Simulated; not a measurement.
Timings for AlSiH6F: PBE, CCSD(T) and more

AlSiH6F has 9 atoms, and is taken here as neutral and with spin multiplicity 1. A run at the CCSD(T)/def2-TZVPP level (199 basis functions) needed 34 s, on 2 threads of an Intel Xeon Platinum 8259CL (Cascade Lake). Every run below took under a minute.

Neighbour distances: Al–F 1.66 Å, Si–H 1.48 to 1.51 Å, Al–H 1.58 Å. No bond of normal length joins AlH2F and SiH4, which come within 2.02 Å. Single points, computed with an electronic-structure code. Each one ran with 2 threads of an Intel Xeon Platinum 8259CL (Cascade Lake).

Method     Basis                       Energy (hartree)  Correlation energy (hartree)  HOMO–LUMO gap (eV)  Wall time  Notes
BLYP-D4    def2-TZVPP (199 functions)  −635.46740        –                             –                   2.0 s
PBE-D4     def2-TZVPP (199 functions)  −635.07668        –                             –                   2.0 s
B97M-V     def2-TZVPP (199 functions)  −635.31256        –                             –                   7.0 s
r²SCAN-D4  def2-TZVPP (199 functions)  −635.37637        –                             –                   3.3 s
B3LYP-D4   def2-TZVPP (199 functions)  −635.54120        –                             –                   2.7 s
PBE0-D4    def2-TZVPP (199 functions)  −635.13568        –                             7.65                3.5 s
ωB97M-V    def2-TZVPP (199 functions)  −635.39028        –                             –                   8.5 s
B2PLYP     def2-TZVPP (199 functions)  −635.17968        –                             –                   5.5 s      11 frozen orbitals
MP2        def2-QZVPP (377 functions)  −634.44630        −0.52911                      –                   17 s       11 frozen orbitals
RPA@PBE    def2-TZVPP (199 functions)  −634.72194        −0.87574                      –                   4.3 s      11 frozen orbitals
CCSD(T)    def2-TZVPP (199 functions)  −634.44019        −0.54517                      –                   34 s       11 frozen orbitals

On like hardware and at like settings, B2PLYP/def2-TZVPP took about 2.8 times as long as PBE-D4/def2-TZVPP, RPA@PBE/def2-TZVPP about 2.2 times and CCSD(T)/def2-TZVPP about 17 times. No ratio to PBE-D4/def2-TZVPP is drawn for MP2/def2-QZVPP, since the runs differ in settings.

The CCSD(T)/def2-TZVPP run was launched with:
    dft run in.yaml --threads 2 --pin off --events-out ev --progress --plain --max-ram 4352MiB

Each time is the wall time of a single run on a shared host, where other jobs can slow it. The times of the program are those of a development build of December 2026. Unless noted, its times include a search for a lower state from other starts. The results hold for the settings shown, and need not be converged.
